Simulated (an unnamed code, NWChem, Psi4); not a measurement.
# What PBE and CCSD(T) cost for BF2

BF2 (SMILES F[B]F) has 3 atoms, and is taken here as neutral and with spin multiplicity 2. A run at the CCSD(T)/cc-pVTZ level (90 basis functions) took 19 s in the unnamed code, on 1 thread of an Arm Neoverse V2.

Neighbour distances: B–F 1.31 Å. Single points, run with the unnamed code. Settings: unrestricted.

| Method | Basis | Energy (hartree) | Correlation energy (hartree) | Wall time | Hardware | Notes |
| --- | --- | --- | --- | --- | --- | --- |
| BLYP | cc-pVTZ (90 functions) | −224.63886 | – | 3.6 s | 1 thread, Arm Neoverse V2 |  |
| PBE | cc-pVTZ (90 functions) | −224.42963 | – | 3.6 s | 1 thread, Arm Neoverse V2 |  |
| r²SCAN | cc-pVTZ (90 functions) | −224.56506 | – | 7.5 s | 1 thread, Arm Neoverse V2 |  |
| HF | cc-pVTZ (90 functions) | −223.70742 | – | 1.6 s | 1 thread, Arm Neoverse V2 |  |
| HSE06 | cc-pVTZ (90 functions) | −224.42349 | – | 5.4 s | 1 thread, Arm Neoverse V2 |  |
| PBE0 | cc-pVTZ (90 functions) | −224.43291 | – | 4.8 s | 1 thread, Arm Neoverse V2 |  |
| ωB97M-V | cc-pVTZ (90 functions) | −224.59858 | – | 27 s | 1 thread, Arm Neoverse V2 |  |
| B2PLYP | cc-pVTZ (90 functions) | −224.53403 | – | 5.4 s | 1 thread, Arm Neoverse V2 | 3 frozen orbitals |
| MP2 | cc-pVTZ (90 functions) | −224.27798 | −0.57056 | 1.8 s | 1 thread, Arm Neoverse V2 | 3 frozen orbitals |
| RPA@PBE | cc-pVTZ (90 functions) | −224.53965 | −0.86822 | 6.0 s | 1 thread, Arm Neoverse V2 | 3 frozen orbitals |
| CCSD(T) | cc-pVTZ (90 functions) | −224.29752 | −0.59010 | 19 s | 1 thread, Arm Neoverse V2 | 3 frozen orbitals |
| CCSDT | STO-3G (15 functions) | −220.56937 | −0.09093 | 0.86 s | 1 thread, Intel Xeon Platinum 8488C (Sapphire Rapids) | 3 frozen orbitals |
| CCSDT(Q) | STO-3G (15 functions) | −220.56958 | −0.09114 | 2.5 s | 1 thread, Intel Xeon Platinum 8488C (Sapphire Rapids) | 3 frozen orbitals |
| CCSDTQ | STO-3G (15 functions) | −220.56940 | −0.09096 | 61 s | 1 thread, Intel Xeon Platinum 8488C (Sapphire Rapids) | 3 frozen orbitals |
| full CI | STO-3G (15 functions) | −220.56930 | – | 0.42 s | 1 thread, Intel Xeon Platinum 8488C (Sapphire Rapids) | 3 frozen orbitals |

No ratio to PBE/cc-pVTZ is drawn for the higher levels, because of different hardware or settings or searches for a lower state. MP2/cc-pVTZ gives 97 % of the correlation energy of CCSD(T)/cc-pVTZ.

Neighbour distances at the start: B–F 1.29 Å. Geometry optimisations, computed with the unnamed code. Settings: cc-pV(T+d)Z (90 functions); unrestricted.

| Method | Energy (hartree) | Correlation energy (hartree) | Dipole (D) | Wall time | Hardware | Notes |
| --- | --- | --- | --- | --- | --- | --- |
| r²SCAN | −224.56509 | – | 0.25 | 8.8 s | 4 threads, Arm Neoverse N1 |  |
| B3LYP | −224.66313 | – | 0.28 | 4.9 s | 4 threads, Arm Neoverse N1 |  |
| B2PLYP | −224.53405 | – | – | 14 s | 4 threads, AMD EPYC 7R43 (Zen 3) | 3 frozen orbitals |
| MP2 | −224.27803 | −0.57092 | – | 7.7 s | 4 threads, Arm Neoverse N1 | 3 frozen orbitals |

No ratio to r²SCAN is drawn for B3LYP, B2PLYP or MP2, because of different hardware or possibly different numbers of steps.

Neighbour distances: B–F 1.31 Å. Single points, computed with Psi4 1.11. Settings: cc-pVTZ (90 functions); unrestricted.

| Method | Energy (hartree) | Correlation energy (hartree) | Dipole (D) | Notes |
| --- | --- | --- | --- | --- |
| PBE | −224.42962 | – | 0.12 |  |
| r²SCAN | −224.56506 | – | 0.22 |  |
| HF | −223.70742 | – | 0.59 |  |
| B3LYP | −224.66311 | – | 0.27 |  |
| B2PLYP | −224.53404 | – | – | 3 frozen orbitals; density fitting for correlation |
| MP2 | −224.27798 | −0.57056 | – | 3 frozen orbitals |
| MP3 | −224.27346 | −0.56604 | – | 3 frozen orbitals |
| CCSD | −224.28004 | −0.57262 | – | 3 frozen orbitals |

MP2 gives 100 % of the correlation energy of CCSD.

The geometry is the same as just above. Single points, computed with NWChem 7.3.0. Settings: unrestricted.

| Method | Basis | Energy (hartree) | Correlation energy (hartree) | Dipole (D) | Notes |
| --- | --- | --- | --- | --- | --- |
| PBE | cc-pVTZ (90 functions) | −224.42962 | – | 0.12 | also forces |
| M06-L | cc-pVTZ (90 functions) | −224.61482 | – | – | also forces |
| HF | cc-pVTZ (90 functions) | −223.70742 | – | 0.59 | also forces |
| PBE0 | cc-pVTZ (90 functions) | −224.43291 | – | 0.26 | also forces |
| PBE-QIDH | cc-pCVDZ (54 functions) | −224.81180 | – | – | 3 frozen orbitals |
| MP2 | cc-pVTZ (90 functions) | −224.27798 | −0.57056 | – | 3 frozen orbitals; also forces |

The CCSD(T)/cc-pVTZ run was launched with `dft run job.yaml --threads 1 --pin off --max-ram 3480MiB --events-out events.jsonl --progress --plain --runs-dir runs`.

Times are wall-clock times, each measured once on a host shared with other jobs, which makes it rough. The unnamed code was a development build of December 2026, and later builds may differ in speed. Unless noted, its times include a search for a lower state from other starts. The results hold for the settings shown, and need not be converged.
